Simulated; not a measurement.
BSiN2H4 at 3 levels of theory: results, times and hardware

BSiN2H4 (SMILES [NH3+]B[N+]#[Si-]) has 8 atoms, and is taken here with a charge of +1 and with spin multiplicity 1. A run at the CCSD(T)/def2-TZVP level (154 basis functions) finished in 6.0 s, on 2 threads of an AMD EPYC 9R45 (Zen 5).

Neighbour distances: Si–N 1.60 Å, B–N 1.36 to 1.58 Å, N–H 1.03 Å, B–H 1.20 Å. Single points, run with an electronic-structure code. Hardware for each run: 2 threads of an AMD EPYC 9R45 (Zen 5).

Method   Basis                       Energy (hartree)  Correlation energy (hartree)  HOMO–LUMO gap (eV)  Wall time  Notes
PBE0     def2-TZVPD (190 functions)  −425.82746        –                             5.84                1.6 s      also forces
CCSD(T)  def2-TZVP (154 functions)   −425.37975        −0.63935                      –                   6.0 s      8 frozen orbitals

No ratio is drawn from the two times, since the runs differ in settings.

Another geometry was used too. Neighbour distances: Si–N 1.63 Å, B–N 1.34 to 1.58 Å, N–H 1.02 Å, B–H 1.17 Å. Single point, computed with an electronic-structure code. Settings: def2-SVP (80 functions); no search from other starts. r²SCAN-D4 took 0.44 s on 2 threads of an AMD EPYC 9R45 (Zen 5). Result: energy −425.74903 hartree, HOMO–LUMO gap 4.07 eV.

The CCSD(T)/def2-TZVP run was launched with:
    dft run input.yaml --threads 2 --pin off --max-ram 4350MiB --events-out events.jsonl --progress --plain --runs-dir runs

Each time is the wall time of a single run on a shared host, where other jobs can slow it. The times of the program are those of a development build of December 2026. Unless noted, its times include a search for a lower state from other starts. The results hold for the settings shown, and need not be converged.
